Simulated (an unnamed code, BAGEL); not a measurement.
# CH5BF at 2 levels of theory: results, times and hardware

CH5BF has 8 atoms, and is taken here as neutral and with spin multiplicity 2. A geometry optimisation at the PBE0/def2-SVP level (67 basis functions) needed 5.8 s in the unnamed code, on 2 threads of an Intel Xeon 6975P-C (Granite Rapids). Every run below took under ten seconds.

Neighbour distances at the start: B–F 1.36 Å, B–C 1.56 Å, C–H 1.10 Å, B–H 1.22 to 1.32 Å. Geometry optimisation, computed with the unnamed code. Settings: def2-SVP (67 functions); unrestricted. PBE0 took 5.8 s on 2 threads of an Intel Xeon 6975P-C (Granite Rapids). Result: energy −165.46678 hartree, dipole 1.50 D.

Another geometry was used too. Neighbour distances: B–F 1.45 Å, B–C 1.65 Å, C–H 1.09 Å, B–H 1.23 Å. Single point, computed with BAGEL 1.2.2. Settings: def2-SVPD (103 functions); restricted open-shell; density fitting with qzvpp-jkfit. HF took 2.7 s on 1 thread of an Arm Neoverse V1. Result: energy −164.67826 hartree, dipole 2.38 D.

The PBE0/def2-SVP run was launched with `dft run input.yaml --threads 2 --pin off --max-ram 3072MiB --backend cpu --events-out ev --progress --plain --runs-dir out`.

Times are wall-clock times, each measured once on a host shared with other jobs, which makes it rough. The unnamed code was a development build of December 2026, and later builds may differ in speed. Unless noted, its times include a search for a lower state from other starts. The results hold for the settings shown, and need not be converged.
